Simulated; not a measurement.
# CH4Na2Si at 2 levels of theory: results, times and hardware

CH4Na2Si has 8 atoms, and is taken here as neutral and with spin multiplicity 1. A run at the r²SCAN-D4/def2-SVP level (82 basis functions) needed 8.8 s, on 2 threads of an Intel Xeon at 2.5 GHz (Skylake/Cascade Lake). Every run below took under ten seconds.

Neighbour distances include: Na–Si 2.94 to 3.04 Å, Na–Na 2.93 Å, Si–C 1.76 Å, Na–C 2.81 Å. Single points, computed with an electronic-structure code. Each one ran with 2 threads of an Intel Xeon at 2.5 GHz (Skylake/Cascade Lake).

| Method | Basis | Energy (hartree) | Wall time | Notes |
| --- | --- | --- | --- | --- |
| r²SCAN-D4 | def2-SVP (82 functions) | −654.08752 | 8.8 s | no search from other starts |
| HF | STO-3G (36 functions) | −644.74412 | 1.9 s |  |

No cost ratio is given, since the runs differ in settings. A busy host probably lengthened the run of r²SCAN-D4/def2-SVP.

The r²SCAN-D4/def2-SVP run was launched with `dft run input.yaml --threads 2 --pin off --max-ram 4350MiB --events-out events.jsonl --progress --plain --runs-dir runs`.

Each time is the wall time of a single run on a shared host, where other jobs can slow it. The times of the program are those of a development build of December 2026. Unless noted, its times include a search for a lower state from other starts. Results belong to these settings; their convergence is not shown here.
